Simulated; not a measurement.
How long does r²SCAN take for Ge2I4?

The system is a sheet of composition Ge2I4. A run at the r²SCAN level (6 atoms, 6×6×1 k mesh) needed 8.2 min, on 1 thread of an AMD EPYC (Zen 3). Every run below took under ten minutes.

Cell: 6 atoms, edges of 4.216, 4.216 and 44.220 Å, angles of 90°, 90° and 120°. Single points with forces, stress, bands on a path, DOS, Bader charges, populations and fields on a grid, run with an electronic-structure code. Settings: a 6×6×1 k mesh; no spin polarisation. Each run used 1 thread of an AMD EPYC (Zen 3).

Method      Basis        Gap (eV)  Largest force (eV/Å)  Wall time
PBE-D3(BJ)  PAW, 420 eV  2.06      0.001                 4.7 min
r²SCAN      PAW, 500 eV  2.36      0.063                 8.2 min

No cost ratio is given, since the runs differ in settings.

The r²SCAN run was launched with:
    dft run input.yaml --threads 1 --pin off --max-ram 2560MiB --backend cpu --events-out ev --progress --plain --runs-dir out

Each time is the wall time of a single run on a shared host, where other jobs can slow it. The times of the program are those of a development build of December 2026. Gaps are read on the k mesh, which can miss the band edges. The results hold for the settings shown, and need not be converged.
